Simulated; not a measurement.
The cost of calculations on CH6BBrSi

CH6BBrSi (SMILES B[SiH](C)Br) has 10 atoms, and is taken here as neutral and with spin multiplicity 1. A run at the r²SCAN-D4/def2-SVP level (108 basis functions) needed 5.5 s, on 2 threads of an Intel Xeon at 2.5 GHz (Skylake/Cascade Lake). Every run below took under ten seconds.

Neighbour distances include: Si–Br 2.27 Å, Si–C 1.91 Å, B–Si 1.95 Å, Si–H 1.47 Å. Single points, run with an electronic-structure code. Hardware for each run: 2 threads of an Intel Xeon at 2.5 GHz (Skylake/Cascade Lake).

Method     Basis                     Energy (hartree)  Wall time  Notes
r²SCAN-D4  def2-SVP (108 functions)  −2929.69038       5.5 s      no search from other starts
HF         STO-3G (43 functions)     −2895.58185       1.7 s

No ratio is drawn from the two times, since the runs differ in settings.

The r²SCAN-D4/def2-SVP run was launched with:
    dft run input.yaml --threads 2 --pin off --max-ram 4350MiB --events-out events.jsonl --progress --plain --runs-dir runs

Times are wall-clock times, each measured once on a shared host, where other jobs can slow it. The program was a development build of December 2026, and later builds may differ in speed. Unless noted, its times include a search for a lower state from other starts. The results hold for the settings shown, and need not be converged.
